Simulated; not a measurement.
# What LDA and CCSD(T) cost for C2H7BN

C2H7BN (SMILES [CH2]B(C)N) has 11 atoms, and is taken here as neutral and with spin multiplicity 2. A run at the CCSD(T)/def2-TZVPP level (222 basis functions) took 16 min, on 4 threads of an Arm Neoverse V1.

Neighbour distances: B–N 1.41 Å, B–C 1.54 to 1.58 Å, N–H 1.01 Å, C–H 1.09 to 1.10 Å. Single points, run with an electronic-structure code. Settings: unrestricted. Hardware for each run: 4 threads of an Arm Neoverse V1.

| Method | Basis | Energy (hartree) | Correlation energy (hartree) | Dipole (D) | Wall time | Notes |
| --- | --- | --- | --- | --- | --- | --- |
| LDA | def2-TZVPP (222 functions) | −158.58364 | – | – | 1.4 s |  |
| BLYP-D4 | def2-TZVPP (222 functions) | −160.03042 | – | – | 2.7 s |  |
| B97M-V | def2-TZVPP (222 functions) | −160.10188 | – | – | 11 s |  |
| r²SCAN-D4 | def2-TZVPP (222 functions) | −160.00173 | – | 1.34 | 5.5 s | also forces |
| CAM-B3LYP-D4 | def2-TZVPP (222 functions) | −160.01388 | – | – | 4.0 s |  |
| HSE06-D4 | def2-TZVPP (222 functions) | −159.89087 | – | – | 4.0 s |  |
| PBE0-D4 | def2-TZVPP (222 functions) | −159.90132 | – | – | 3.4 s |  |
| B2PLYP | def2-TZVPP (222 functions) | −159.94788 | – | – | 5.5 s | 4 frozen orbitals |
| MP2 | def2-QZVPP (438 functions) | −159.72027 | −0.67798 | – | 22 s | 4 frozen orbitals |
| RPA@PBE | def2-TZVPP (222 functions) | −160.08520 | −1.08993 | – | 7.0 s | 4 frozen orbitals |
| CCSD(T) | def2-TZVPP (222 functions) | −159.74005 | −0.70545 | – | 16 min | 4 frozen orbitals |

No ratio to LDA/def2-TZVPP is drawn for the higher levels, because of different settings or searches for a lower state.

The CCSD(T)/def2-TZVPP run was launched with `dft run in.yaml --threads 4 --pin off --events-out ev --progress --plain --max-ram 10444MiB`.

Each time is the wall time of a single run on a host shared with other jobs, which makes it rough. The times of the program are those of a development build of December 2026. Unless noted, its times include a search for a lower state from other starts. The results hold for the settings shown, and need not be converged.
